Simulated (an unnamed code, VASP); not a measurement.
Ag3Cu5I8 at 3 levels of theory: results, times and hardware

The system is a periodic cell of composition Ag3Cu5I8. A run at the HSE06 level (64 atoms, 1×1×1 k mesh) took 60 s in the unnamed code, on one NVIDIA GB200 GPU and 8 threads of an Arm Neoverse V2.

Cell: 64 atoms, space group P1, edges of 12.249 Å, angles of 90°, 28.71 Å³ per atom. Single points with forces, populations and analysis of states, computed with the unnamed code. Settings: a 1×1×1 k mesh; no spin polarisation. Each run used one NVIDIA GB200 GPU and 8 threads of an Arm Neoverse V2.

Method  Basis        Gap (eV)  Largest force (eV/Å)  Wall time
r²SCAN  PAW, 500 eV  1.59      0.121                 5.9 s
HSE06   PAW, 420 eV  2.53      0.088                 60 s

No ratio is drawn from the two times, since the runs differ in settings.

The cell is the same as above. Single points with forces and stress, computed with VASP 6.6.1. Settings: plane waves to 520 eV with PAW (Ag, Cu, I); no spin polarisation.

Method  k mesh         Gap (eV)  Pressure (GPa)  Largest force (eV/Å)  Hardware                                                 Notes
PBEsol  1×1×1 shifted  1.86      0.0             0.040                 1 MPI rank, Intel Xeon Platinum 8488C (Sapphire Rapids)  symmetry off
r²SCAN  1×1×1          1.59      2.2             0.107                 1 MPI rank, AMD EPYC (Zen 5)

The HSE06 run was launched with:
    dft run in.yaml --threads 8 --pin off --max-ram 118750MiB --runs-dir r --events-out ev --progress --plain --backend cuda --devices 0, --max-vram 170GiB

Each time is the wall time of a single run on a shared host, where other jobs can slow it. Other jobs may have used the GPU too. The times of the unnamed code are those of a development build of December 2026. Gaps are read on the k mesh, which can miss the band edges. The results hold for the settings shown, and need not be converged.
